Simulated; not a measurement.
What PBE and PBE-QIDH cost for Ru3H4

Ru3H4 has 7 atoms, and is taken here as neutral and with spin multiplicity 1. A run at the PBE-QIDH/def2-TZVP level (144 basis functions) finished in 9.5 s, on 4 threads of an Arm Neoverse V1, building on an earlier run. Every run below took under ten seconds.

Neighbour distances: Ru–Ru 2.21 to 2.38 Å, Ru–H 1.59 to 1.79 Å. Single points, computed with an electronic-structure code. Settings: def2-TZVP (144 functions); no search from other starts; core potential; started from an earlier run. Each run used 4 threads of an Arm Neoverse V1.

Method     Energy (hartree)  HOMO–LUMO gap (eV)  Dipole (D)  Wall time  Notes
PBE-D4     −287.13569        –                   0.95        2.5 s      also forces
r²SCAN-D4  −287.13463        0.07                –           5.0 s
PBE0-D4    −286.91690        1.98                –           7.5 s
PBE-QIDH   −286.57170        –                   –           9.5 s      no frozen orbitals

No ratio to PBE-D4 is drawn for r²SCAN-D4, PBE0-D4 or PBE-QIDH, since the runs differ in settings.

The PBE-QIDH run was launched with:
    dft run in.yaml --threads 4 --pin off --events-out ev --progress --plain --max-ram 3916MiB

Each time is the wall time of a single run on a host shared with other jobs, which makes it rough. The times of the program are those of a development build of December 2026. The results hold for the settings shown, and need not be converged.
